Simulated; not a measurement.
Timings for GeF2: r²SCANh and MP2

GeF2 has 3 atoms, and is taken here with a charge of +2 and with spin multiplicity 1. A run at the MP2/def2-TZVPP level (110 basis functions) finished in 1.4 s, on 4 threads of an Arm Neoverse V1. Every run below took under ten seconds.

Neighbour distances: Ge–F 1.71 Å. Single points, computed with an electronic-structure code. Settings: unrestricted; no search from other starts. Each one ran with 4 threads of an Arm Neoverse V1.

Method              Basis                       Energy (hartree)  Correlation energy (hartree)  Wall time  Notes
r²SCANh-D3(BJ)-ATM  aug-cc-pVDZ (82 functions)  −2275.48174       –                             2.9 s      also forces
MP2                 def2-TZVPP (110 functions)  −2273.95249       −0.67024                      1.4 s      11 frozen orbitals

No cost ratio is given, since the runs differ in settings. ⟨S²⟩ of the unrestricted determinant reaches 0.49, against 0.00 for a pure spin state.

The MP2/def2-TZVPP run was launched with:
    dft run in.yaml --threads 4 --pin off --events-out ev --progress --plain --max-ram 3916MiB

Each time is the wall time of a single run on a shared host, where other jobs can slow it. The program was a development build of December 2026, and later builds may differ in speed. The results hold for the settings shown, and need not be converged.
